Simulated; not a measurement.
What r²SCAN and HSE06 cost for Ti23AlO47

The system is a supercell of composition Ti23AlO47 with a charge of −1 per cell. A run at the HSE06 level (71 atoms, 1×1×1 shifted k mesh) took 19 s, on one NVIDIA GB200 GPU and 8 threads of an Arm Neoverse V2. Every run below took under a minute.

Cell: 71 atoms, edges of 9.183, 9.183 and 8.817 Å, angles of 90°, 10.47 Å³ per atom. Single points with forces, populations and analysis of states, run with an electronic-structure code. Settings: a 1×1×1 shifted k mesh; no spin polarisation; symmetry off. Hardware for each run: one NVIDIA GB200 GPU and 8 threads of an Arm Neoverse V2.

Method  Basis        Gap (eV)  Largest force (eV/Å)  Wall time
r²SCAN  PAW, 500 eV  0.06      0.245                 4.0 s
HSE06   PAW, 420 eV  0.33      0.363                 19 s

No cost ratio is given, since the runs differ in settings. At one k point in this cell, the results of HSE06 may be off.

The HSE06 run was launched with:
    dft run in.yaml --threads 8 --pin off --max-ram 118750MiB --runs-dir r --events-out ev --progress --plain --backend cuda --devices 0, --max-vram 170GiB

Each time is the wall time of a single run on a shared host, where other jobs can slow it. Other jobs may have used the GPU too. The times of the program are those of a development build of December 2026. Gaps lie between the cell's highest filled and lowest empty level on the k mesh. The 1×1×1 mesh is coarse, and a denser one would cost more. Results belong to these settings; their convergence is not shown here.
